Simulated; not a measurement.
# C4H3N: results and run times by method

C4H3N (SMILES C#CN=C=C) has 8 atoms, and is taken here as neutral and with spin multiplicity 1. A run at the CCSD(T)/def2-TZVPP level (197 basis functions) finished in 39 s, on 2 threads of an Intel Xeon Platinum 8488C (Sapphire Rapids). Every run below took under a minute.

Neighbour distances: C–N 1.22 to 1.33 Å, C–C 1.20 to 1.30 Å, C–H 1.06 to 1.08 Å. Single points, run with an electronic-structure code. Each run used 2 threads of an Intel Xeon Platinum 8488C (Sapphire Rapids).

| Method | Basis | Energy (hartree) | Correlation energy (hartree) | HOMO–LUMO gap (eV) | Dipole (D) | Wall time | Notes |
| --- | --- | --- | --- | --- | --- | --- | --- |
| LDA | def2-TZVPP (197 functions) | −207.05944 | – | 3.44 | – | 0.80 s |  |
| revPBE-D4 | def2-TZVPP (197 functions) | −208.89211 | – | 3.50 | – | 1.2 s |  |
| B97M-V | def2-TZVPP (197 functions) | −208.92089 | – | 4.05 | – | 4.1 s |  |
| r²SCAN-D4 | def2-TZVPP (197 functions) | −208.80149 | – | 3.88 | 1.21 | 2.5 s | also forces |
| HF | x2c-TZVPPall (197 functions) | −207.69725 | – | – | 1.59 | 2.0 s | also forces |
| HSE06-D4 | def2-TZVPP (197 functions) | −208.66037 | – | 4.81 | – | 1.9 s |  |
| PBE0-D4 | def2-TZVPP (197 functions) | −208.67175 | – | 5.59 | – | 1.7 s |  |
| ωB97X-V | def2-TZVPP (197 functions) | −208.84970 | – | 10.03 | – | 4.4 s |  |
| PBE-QIDH | def2-TZVPP (197 functions) | −208.62353 | – | – | – | 3.6 s | 5 frozen orbitals |
| MP2 | def2-QZVPP (375 functions) | −208.46907 | −0.85086 | – | – | 13 s | 5 frozen orbitals |
| RPA@PBE | def2-TZVPP (197 functions) | −208.81931 | −1.26011 | – | – | 3.3 s | 5 frozen orbitals |
| CCSD(T) | def2-TZVPP (197 functions) | −208.46839 | −0.85872 | – | – | 39 s | 5 frozen orbitals |

On like hardware and at like settings, PBE-QIDH/def2-TZVPP took about 2.9 times as long as revPBE-D4/def2-TZVPP, RPA@PBE/def2-TZVPP about 2.6 times and CCSD(T)/def2-TZVPP about 31 times. No ratio to revPBE-D4/def2-TZVPP is drawn for r²SCAN-D4/def2-TZVPP or MP2/def2-QZVPP, since the runs differ in settings.

The CCSD(T)/def2-TZVPP run was launched with `dft run in.yaml --threads 2 --pin off --events-out ev --progress --plain --max-ram 4352MiB`.

Each time is the wall time of a single run on a shared host, where other jobs can slow it. The program was a development build of December 2026, and later builds may differ in speed. Unless noted, its times include a search for a lower state from other starts. The results hold for the settings shown, and need not be converged.
